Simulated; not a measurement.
C2H10AlNSi: results and run times by method

C2H10AlNSi has 15 atoms, and is taken here as neutral and with spin multiplicity 1. A run at the CCSD(T)/def2-SVP level (128 basis functions) needed 35 s, on 2 threads of an AMD EPYC (Zen 3).

Neighbour distances include: Si–C 1.86 Å, Al–N 2.02 Å, Al–C 1.96 to 1.97 Å, C–N 1.53 Å. Single points, computed with an electronic-structure code. Each one ran with 2 threads of an AMD EPYC (Zen 3).

Method   Basis                       Energy (hartree)  Correlation energy (hartree)  Wall time  Notes
MP2      def2-TZVPP (317 functions)  −667.71276        −0.78402                      26 s       13 frozen orbitals
CCSD(T)  def2-SVP (128 functions)    −667.31369        −0.72394                      35 s       13 frozen orbitals

No ratio is drawn from the two times, since the runs differ in settings.

Another geometry was used too. Neighbour distances include: Si–C 1.90 Å, Al–N 2.03 Å, Al–C 1.99 Å, C–N 1.53 Å. Single point, computed with an electronic-structure code. Settings: def2-SVP (128 functions); no search from other starts. r²SCAN-D4 took 4.8 s on 2 threads of an AMD EPYC (Zen 3). Result: energy −668.49241 hartree, HOMO–LUMO gap 6.02 eV.

The CCSD(T)/def2-SVP run was launched with:
    dft run input.yaml --threads 2 --pin off --max-ram 5220MiB --events-out events.jsonl --progress --plain --runs-dir runs

Times are wall-clock times, each measured once on a shared host, where other jobs can slow it. The times of the program are those of a development build of December 2026. Unless noted, its times include a search for a lower state from other starts. The results hold for the settings shown, and need not be converged.
